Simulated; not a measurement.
# Timings for Li2MgPb: PBE and r²SCAN

The system is a crystal of composition Li2MgPb. A relaxation of cell and atoms at the r²SCAN level (4 atoms, 12×12×12 k mesh) needed 85 s, on 1 thread of an Intel Xeon Platinum 8259CL (Cascade Lake). Every run below took under five minutes.

Starting cell: 4 atoms, space group F-43m, edges of 4.839 Å, angles of 60°, 20.03 Å³ per atom. Relaxations of cell and atoms, computed with an electronic-structure code. Settings: a 12×12×12 k mesh; no spin polarisation.
- PBE (plane waves to 420 eV with PAW): 47 s on 1 thread of an Arm Neoverse V2; relaxed volume 20.79 Å³/atom, no gap
- r²SCAN (plane waves to 500 eV with PAW): 85 s on 1 thread of an Intel Xeon Platinum 8259CL (Cascade Lake); relaxed volume 20.28 Å³/atom, no gap

No ratio is drawn from the two times, since the runs differ in hardware and settings.

The r²SCAN run was launched with `dft run input.yaml --threads 1 --pin off --max-ram 2560MiB --backend cpu --events-out ev --progress --plain --runs-dir out`.

Each time is the wall time of a single run on a shared host, where other jobs can slow it. The program was a development build of December 2026, and later builds may differ in speed. The results hold for the settings shown, and need not be converged.
